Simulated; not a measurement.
# How long does r²SCAN take for C3H3Zn?

C3H3Zn (SMILES [CH2+]C#[C][ZnH]) has 7 atoms, and is taken here with a charge of +1 and with spin multiplicity 1. A run at the r²SCAN-D4/def2-SVP level (88 basis functions) finished in 2.7 s, on 2 threads of an Intel Xeon at 2.5 GHz (Skylake/Cascade Lake).

Neighbour distances: Zn–C 2.06 Å, C–C 1.24 to 1.33 Å, Zn–H 1.46 Å, C–H 1.09 Å. Single points, run with an electronic-structure code. Each run used 2 threads of an Intel Xeon at 2.5 GHz (Skylake/Cascade Lake).

| Method | Basis | Energy (hartree) | HOMO–LUMO gap (eV) | Wall time | Notes |
| --- | --- | --- | --- | --- | --- |
| r²SCAN-D4 | def2-SVP (88 functions) | −1894.67165 | 1.65 | 2.7 s | no search from other starts |
| HF | STO-3G (36 functions) | −1870.81707 | – | 1.7 s |  |

No cost ratio is given, since the runs differ in settings.

The r²SCAN-D4/def2-SVP run was launched with `dft run input.yaml --threads 2 --pin off --max-ram 4350MiB --events-out events.jsonl --progress --plain --runs-dir runs`.

Each time is the wall time of a single run on a shared host, where other jobs can slow it. The times of the program are those of a development build of December 2026. Unless noted, its times include a search for a lower state from other starts. Results belong to these settings; their convergence is not shown here.
